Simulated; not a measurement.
# How long does r²SCAN take for Ti5B12?

The system is a supercell of composition Ti5B12. A run at the r²SCAN level (17 atoms, 4×4×3 k mesh) took 19 s, on 4 threads of an Arm Neoverse V1. Every run below took under a minute.

Cell: 17 atoms, edges of 5.251, 5.251 and 6.448 Å, angles of 90°, 90° and 120°, 9.06 Å³ per atom. Single points with forces, run with an electronic-structure code. Settings: a 4×4×3 k mesh; no spin polarisation. Each one ran with 4 threads of an Arm Neoverse V1.
- LDA (plane waves to 420 eV with PAW (an earlier set)): 9.8 s; no gap, largest force 0.118 eV/Å
- PBEsol (plane waves to 420 eV with PAW (an earlier set)): 9.2 s; no gap, largest force 0.052 eV/Å
- r²SCAN (plane waves to 500 eV with PAW (an earlier set)): 19 s; no gap, largest force 0.009 eV/Å

No ratio to LDA is drawn for r²SCAN, since the runs differ in settings.

The r²SCAN run was launched with `dft run input.yaml --threads 4 --pin off --max-ram 9420MiB --backend cpu --events-out ev --progress --plain --runs-dir out`.

Each time is the wall time of a single run on a host shared with other jobs, which makes it rough. The program was a development build of December 2026, and later builds may differ in speed. Results belong to these settings; their convergence is not shown here.
